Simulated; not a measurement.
# CH5SiTe: results and run times by method

CH5SiTe (SMILES C[SiH]=[TeH+]) has 8 atoms, and is taken here with a charge of +1 and with spin multiplicity 3, which need not be its ground state. A run at the PBE0/def2-TZVPD level (184 basis functions) finished in 8.7 s, on 2 threads of an Intel Xeon at 2.7 GHz.

Neighbour distances include: Si–Te 2.38 Å, Si–C 1.83 Å, Te–H 1.67 Å, Si–H 1.48 Å. Single point, run with an electronic-structure code. Settings: def2-TZVPD (184 functions); unrestricted; core potential. PBE0 took 8.7 s on 2 threads of an Intel Xeon at 2.7 GHz. Result: energy −598.12826 hartree.

Another geometry was used too. Neighbour distances include: Si–Te 2.46 Å, Si–C 1.88 Å, Te–H 1.63 Å, Si–H 1.46 Å. Single point, run with an electronic-structure code. Settings: def2-SVP (83 functions); unrestricted; no search from other starts; core potential. r²SCAN-D4 took 1.9 s on 2 threads of an Intel Xeon at 2.7 GHz. Result: energy −598.19076 hartree.

The PBE0/def2-TZVPD run was launched with `dft run input.yaml --threads 2 --pin off --max-ram 4350MiB --events-out events.jsonl --progress --plain --runs-dir runs`.

Times are wall-clock times, each measured once on a host shared with other jobs, which makes it rough. The times of the program are those of a development build of December 2026. Unless noted, its times include a search for a lower state from other starts. The results hold for the settings shown, and need not be converged.
